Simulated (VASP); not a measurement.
# What PBEsol and r²SCAN cost for SrAuSn

The system is a periodic cell of composition SrAuSn. A run at the r²SCAN level (6 atoms, 5×5×2 shifted k mesh) needed 4.7 min in VASP, with 1 MPI rank on an Intel Xeon 6975P-C (Granite Rapids).

Cell: 6 atoms, space group P1, edges of 4.655, 4.652 and 8.597 Å, angles of 89.9°, 89.7° and 59.9°, 26.85 Å³ per atom. Single points with forces and stress, run with VASP 6.6.1. Settings: plane waves to 520 eV with PAW (Au, Sn_d, Sr_sv); a 5×5×2 shifted k mesh; no spin polarisation. Each one ran with 1 MPI rank on an Intel Xeon 6975P-C (Granite Rapids).
- PBEsol: 96 s; no gap, pressure 8.7 GPa, largest force 3.065 eV/Å
- r²SCAN: 4.7 min; no gap, pressure 11.1 GPa, largest force 3.174 eV/Å

With matching settings and hardware, r²SCAN took about 2.9 times as long as PBEsol. The forces show that the atoms are well away from equilibrium. The time of r²SCAN includes a first step with PBE, which took 77 s.

Each step of the r²SCAN run was launched with `mpirun -np 1 vasp_std > vasp.out`.

Times are wall-clock times, each measured once on a host shared with other jobs, which makes it rough. Results belong to these settings; their convergence is not shown here.
